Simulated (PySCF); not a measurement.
# TmN4H8 at 2 levels of theory: results, times and hardware

TmN4H8 has 13 atoms, and is taken here with a charge of −1 and with spin multiplicity 1. A run at the TPSSh level (129 basis functions) needed 14 s in PySCF, on 2 threads of an Arm Neoverse V1, building on an earlier run. Every run below took under a minute.

Neighbour distances: Tm–N 2.22 Å, N–H 1.02 Å. Single points with forces, computed with PySCF 2.14.0. Settings: Tm lcecp-1-SVP with ECP58, N def2-SVP, H def2-SVP (129 functions); density fitting; 12 f electrons in the core, outside the multiplicity; started from an earlier run. Each one ran with 2 threads of an Arm Neoverse V1.

| Method | Energy (hartree) | HOMO–LUMO gap (eV) | Wall time |
| --- | --- | --- | --- |
| HF | −260.80940 | 10.81 | 4.6 s |
| TPSSh | −262.62964 | 4.35 | 14 s |

No ratio is drawn from the two times, because of a start from an earlier run.

The TPSSh run was launched with `OMP_NUM_THREADS=2 python run.py`.

Times are wall-clock times, each measured once on a host shared with other jobs, which makes it rough. The results hold for the settings shown, and need not be converged.
